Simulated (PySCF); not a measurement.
How long does HSE06 take for CaNH2?

CaNH2 has 4 atoms, and is taken here with a charge of +1 and with spin multiplicity 1. A run at the HSE06/ma-def2-TZVP level (87 basis functions) needed 1.6 s in PySCF, on 1 thread of an Intel Xeon 6975P-C (Granite Rapids). Every run below took under ten seconds.

Neighbour distances: Ca–N 2.03 Å, N–H 1.02 Å. Single points, computed with PySCF 2.14.0 (with in-house routines). Settings: ma-def2-TZVP (87 functions); density fitting. Each one ran with 1 thread of an Intel Xeon 6975P-C (Granite Rapids).

Method         Energy (hartree)  HOMO–LUMO gap (eV)  Wall time
BLYP-D3(BJ)    −733.35885        2.07                1.4 s
OPBE           −733.36189        2.25                1.7 s
r²SCAN-D3(BJ)  −733.29741        3.36                3.0 s
HF             −732.20792        8.72                0.36 s
BHandHLYP      −733.33361        5.51                0.80 s
HSE06          −733.14480        3.40                1.6 s
PBE0-D3(BJ)    −733.12097        4.14                0.63 s

No ratio to BLYP-D3(BJ) is drawn for the higher levels, because of different settings or a very short run.

Times are wall-clock times, each measured once on a shared host, where other jobs can slow it. The results hold for the settings shown, and need not be converged.
